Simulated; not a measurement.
# AlBSi2H8: results and run times by method

AlBSi2H8 (SMILES [BH2][AlH][SiH2][SiH3]) has 12 atoms, and is taken here as neutral and with spin multiplicity 1. A run at the CCSD(T)/def2-TZVPP level (269 basis functions) finished in 83 s, on 4 threads of an Arm Neoverse V2.

Neighbour distances include: Si–Si 2.34 Å, Al–Si 2.46 Å, Al–B 2.11 Å, Si–H 1.49 Å. Single points, run with an electronic-structure code. Hardware for each run: 4 threads of an Arm Neoverse V2.

| Method | Basis | Energy (hartree) | Correlation energy (hartree) | HOMO–LUMO gap (eV) | Dipole (D) | Wall time | Notes |
| --- | --- | --- | --- | --- | --- | --- | --- |
| BLYP-D4 | def2-TZVPP (269 functions) | −851.02363 | – | 2.73 | – | 2.3 s |  |
| revPBE-D4 | def2-TZVPP (269 functions) | −850.88199 | – | 2.76 | – | 2.1 s |  |
| B97M-V | def2-TZVPP (269 functions) | −850.84805 | – | 3.12 | – | 9.5 s |  |
| r²SCAN-D4 | def2-TZVPP (269 functions) | −850.93480 | – | 3.22 | 0.55 | 4.5 s | also forces |
| HSE06-D4 | def2-TZVPP (269 functions) | −850.62025 | – | 3.90 | – | 3.4 s |  |
| PBE0-D4 | def2-TZVPP (269 functions) | −850.64301 | – | 4.66 | – | 3.3 s |  |
| ωB97X-V | def2-TZVPP (269 functions) | −850.90336 | – | 8.99 | – | 8.0 s |  |
| PBE-QIDH | def2-TZVPP (269 functions) | −850.36784 | – | – | – | 5.5 s | 16 frozen orbitals |
| MP2 | def2-QZVPP (507 functions) | −849.58855 | −0.46005 | – | – | 20 s | 16 frozen orbitals |
| RPA@PBE | def2-TZVPP (269 functions) | −849.93781 | −0.89459 | – | – | 4.4 s | 16 frozen orbitals |
| CCSD(T) | def2-TZVPP (269 functions) | −849.62756 | −0.52499 | – | – | 83 s | 16 frozen orbitals |

On like hardware and at like settings, PBE-QIDH/def2-TZVPP took about 2.4 times as long as BLYP-D4/def2-TZVPP, RPA@PBE/def2-TZVPP about 1.9 times and CCSD(T)/def2-TZVPP about 37 times. No ratio to BLYP-D4/def2-TZVPP is drawn for r²SCAN-D4/def2-TZVPP or MP2/def2-QZVPP, since the runs differ in settings.

The CCSD(T)/def2-TZVPP run was launched with `dft run in.yaml --threads 4 --pin off --events-out ev --progress --plain --max-ram 10444MiB`.

Times are wall-clock times, each measured once on a host shared with other jobs, which makes it rough. The times of the program are those of a development build of December 2026. Unless noted, its times include a search for a lower state from other starts. Results belong to these settings; their convergence is not shown here.
